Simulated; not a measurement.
# Timings for LiMgHSeO2: HF and r²SCAN

LiMgHSeO2 has 6 atoms, and is taken here as neutral and with spin multiplicity 1. A run at the r²SCAN-D4/def2-SVP level (92 basis functions) finished in 0.60 s, on 2 threads of an AMD EPYC 9R45 (Zen 5). Every run below took under ten seconds.

Neighbour distances include: Mg–Se 2.34 Å, Se–O 1.87 Å, Li–Se 3.06 Å, Mg–O 1.87 to 2.08 Å. Single points, run with an electronic-structure code. Hardware for each run: 2 threads of an AMD EPYC 9R45 (Zen 5).

| Method | Basis | Energy (hartree) | Wall time | Notes |
| --- | --- | --- | --- | --- |
| r²SCAN-D4 | def2-SVP (92 functions) | −2759.73075 | 0.60 s | no search from other starts |
| HF | STO-3G (43 functions) | −2726.40817 | 0.12 s |  |

No ratio is drawn from the two times, since the runs differ in settings.

The r²SCAN-D4/def2-SVP run was launched with `dft run input.yaml --threads 2 --pin off --max-ram 4350MiB --events-out events.jsonl --progress --plain --runs-dir runs`.

Each time is the wall time of a single run on a host shared with other jobs, which makes it rough. The program was a development build of December 2026, and later builds may differ in speed. Unless noted, its times include a search for a lower state from other starts. Results belong to these settings; their convergence is not shown here.
